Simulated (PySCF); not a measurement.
# The cost of calculations on C3H6FO4S

C3H6FO4S (SMILES CS(=O)(=O)CC([O-])(O)F) has 15 atoms, and is taken here with a charge of −1 and with spin multiplicity 1. An NMR calculation at the PBE0/pcSseg-1 level (190 basis functions) needed 24 s in PySCF, on 1 thread of an Arm Neoverse V1. Every run below took under a minute.

Neighbour distances include: S–O 1.48 Å, C–S 1.78 to 1.80 Å, C–F 1.53 Å, C–O 1.25 to 1.41 Å. NMR calculation, run with PySCF 2.14.0 (with in-house routines). Settings: pcSseg-1 (190 functions); density fitting. PBE0 took 24 s on 1 thread of an Arm Neoverse V1. Result: mean C shielding 102.6 ppm, mean H shielding 28.24 ppm, HOMO–LUMO gap 7.66 eV.

The geometry is the same as above. Single point, run with PySCF 2.14.0 (with in-house routines). Settings: ma-def2-SVP (196 functions); density fitting. ωB97X-D3(BJ) took 14 s on 1 thread of an Arm Neoverse V1. Result: energy −916.52519 hartree, HOMO–LUMO gap 10.46 eV.

Each time is the wall time of a single run on a host shared with other jobs, which makes it rough. The results hold for the settings shown, and need not be converged.
